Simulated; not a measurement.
The cost of calculations on RuO2

RuO2 has 3 atoms, and is taken here as neutral and with spin multiplicity 3, which need not be its ground state. A run at the RPA@PBE/def2-TZVP level (102 basis functions) finished in 1.7 s, on 4 threads of an Arm Neoverse V2, building on an earlier run.

Neighbour distances: Ru–O 1.68 Å. Single points, computed with an electronic-structure code. Settings: def2-TZVP (102 functions); unrestricted; no search from other starts; core potential; started from an earlier run. Each run used 4 threads of an Arm Neoverse V2.

Method     Energy (hartree)  Correlation energy (hartree)  Wall time  Notes
PBE-D4     −245.26915        –                             1.9 s
r²SCAN-D4  −245.34703        –                             4.3 s
HF         −243.80263        –                             2.5 s
HSE06-D4   −245.17149        –                             2.6 s
ωB97M-V    −245.20702        –                             11 s
ωB97X-V    −245.23745        –                             9.0 s
MP2        −244.66681        −0.86417                      2.6 s      2 frozen orbitals
RPA@PBE    −245.11847        −1.42507                      1.7 s      2 frozen orbitals

No ratio to PBE-D4 is drawn for the higher levels, because of a start from an earlier run. ⟨S²⟩ of the unrestricted determinant reaches 3.21, against 2.00 for a pure spin state.

The RPA@PBE run was launched with:
    dft run in.yaml --threads 4 --pin off --events-out ev --progress --plain --max-ram 3916MiB

Each time is the wall time of a single run on a shared host, where other jobs can slow it. The times of the program are those of a development build of December 2026. Results belong to these settings; their convergence is not shown here.
